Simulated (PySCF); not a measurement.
# Timings for LiH4S2: CAM-B3LYP and PBE0

LiH4S2 has 7 atoms, and is taken here with a charge of +1 and with spin multiplicity 1. An NMR calculation at the PBE0/pcSseg-2 level (163 basis functions) took 7.6 s in PySCF, on 1 thread of an Arm Neoverse V2.

Neighbour distances: Li–S 2.44 to 2.45 Å, S–H 1.35 Å. NMR calculation with field gradients, computed with PySCF 2.14.0 (with in-house routines). Settings: pcSseg-2 (163 functions); density fitting. PBE0 took 7.6 s on 1 thread of an Arm Neoverse V2. Result: mean H shielding 28.71 ppm, HOMO–LUMO gap 8.28 eV.

Another geometry was used too. Neighbour distances: Li–S 2.52 to 2.66 Å, S–H 1.28 to 1.42 Å. The geometry need not be a minimum. TDDFT calculation with polarisability, computed with PySCF 2.14.0 (with in-house routines). Settings: def2-SVP (65 functions); density fitting. CAM-B3LYP (4 singlets) took 2.2 s on 1 thread of an Arm Neoverse V2. Result: lowest singlet excitation 5.81 eV, HOMO–LUMO gap 8.71 eV.

Each time is the wall time of a single run on a shared host, where other jobs can slow it. Results belong to these settings; their convergence is not shown here.
